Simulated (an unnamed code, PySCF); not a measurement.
# What PBE and CCSD(T) cost for C3H3F3

C3H3F3 (SMILES FC=CC(F)F) has 9 atoms, and is taken here as neutral and with spin multiplicity 1. A run at the CCSD(T)/def2-TZVPP level (228 basis functions) needed 2.0 min in the unnamed code, on 4 threads of an Arm Neoverse V2.

Neighbour distances: C–F 1.33 to 1.36 Å, C–C 1.32 to 1.49 Å, C–H 1.08 to 1.10 Å. Single points, run with the unnamed code. Each one ran with 4 threads of an Arm Neoverse V2.

| Method | Basis | Energy (hartree) | Correlation energy (hartree) | HOMO–LUMO gap (eV) | Dipole (D) | Wall time | Notes |
| --- | --- | --- | --- | --- | --- | --- | --- |
| BLYP-D4 | def2-TZVPP (228 functions) | −415.74414 | – | 5.49 | – | 1.3 s |  |
| revPBE-D4 | def2-TZVPP (228 functions) | −415.68348 | – | 5.54 | – | 1.2 s |  |
| B97M-V | def2-TZVPP (228 functions) | −415.69394 | – | 6.09 | – | 5.5 s |  |
| r²SCAN-D4 | def2-TZVPP (228 functions) | −415.61028 | – | 5.99 | 1.37 | 2.8 s | also forces |
| HF | cc-pVTZ-DK (222 functions) | −414.09574 | – | – | 1.58 | 1.7 s | also forces |
| CAM-B3LYP-D4 | def2-TZVPP (228 functions) | −415.67796 | – | 10.36 | – | 1.9 s |  |
| HSE06-D4 | def2-TZVPP (228 functions) | −415.36184 | – | 7.04 | – | 1.8 s |  |
| PBE0-D4 | def2-TZVPP (228 functions) | −415.38043 | – | 7.83 | – | 1.6 s |  |
| PBE-QIDH | def2-TZVPP (228 functions) | −415.31905 | – | – | – | 3.4 s | 6 frozen orbitals |
| MP2 | def2-QZVPP (432 functions) | −415.15447 | −1.32242 | – | – | 13 s | 6 frozen orbitals |
| RPA@PBE | def2-TZVPP (228 functions) | −415.61544 | −1.87344 | – | – | 3.5 s | 6 frozen orbitals |
| CCSD(T) | def2-TZVPP (228 functions) | −415.09788 | −1.28378 | – | – | 2.0 min | 6 frozen orbitals |

At the same numerical settings on the same kind of machine, PBE-QIDH/def2-TZVPP took about 2.6 times as long as BLYP-D4/def2-TZVPP, RPA@PBE/def2-TZVPP about 2.7 times and CCSD(T)/def2-TZVPP about 92 times. No ratio to BLYP-D4/def2-TZVPP is drawn for r²SCAN-D4/def2-TZVPP or MP2/def2-QZVPP, since the runs differ in settings.

Another geometry was used too. Neighbour distances: C–F 1.32 to 1.35 Å, C–C 1.33 to 1.49 Å, C–H 1.09 to 1.11 Å. NMR calculations, run with PySCF 2.14.0 (with in-house routines). Settings: pcSseg-2 (258 functions); density fitting. Hardware for each run: 1 thread of an Arm Neoverse V1.

| Method | Mean C shielding (ppm) | Mean H shielding (ppm) | HOMO–LUMO gap (eV) |
| --- | --- | --- | --- |
| PBE | 44.1 | 24.72 | 5.44 |
| B3LYP | 44.1 | 25.01 | 7.23 |

The CCSD(T)/def2-TZVPP run was launched with `dft run in.yaml --threads 4 --pin off --events-out ev --progress --plain --max-ram 10444MiB`.

Times are wall-clock times, each measured once on a shared host, where other jobs can slow it. The times of the unnamed code are those of a development build of December 2026. Unless noted, its times include a search for a lower state from other starts. Results belong to these settings; their convergence is not shown here.
